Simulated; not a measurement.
# What HF and r²SCAN cost for BGePH2F

BGePH2F has 6 atoms, and is taken here with a charge of +1 and with spin multiplicity 1. A run at the r²SCAN-D4/def2-SVP level (88 basis functions) needed 5.7 s, on 2 threads of an Intel Xeon at 2.5 GHz (Skylake/Cascade Lake). Every run below took under ten seconds.

Neighbour distances include: Ge–P 2.32 Å, P–F 1.92 Å, B–P 1.95 Å, B–F 1.57 Å. Single points, computed with an electronic-structure code. Hardware for each run: 2 threads of an Intel Xeon at 2.5 GHz (Skylake/Cascade Lake).
- r²SCAN-D4 (def2-SVP, 88 functions; no search from other starts): 5.7 s; energy −2543.34754 hartree
- HF (STO-3G, 39 functions): 1.8 s; energy −2511.99041 hartree

No ratio is drawn from the two times, since the runs differ in settings.

The r²SCAN-D4/def2-SVP run was launched with `dft run input.yaml --threads 2 --pin off --max-ram 4350MiB --events-out events.jsonl --progress --plain --runs-dir runs`.

Times are wall-clock times, each measured once on a host shared with other jobs, which makes it rough. The program was a development build of December 2026, and later builds may differ in speed. Unless noted, its times include a search for a lower state from other starts. The results hold for the settings shown, and need not be converged.
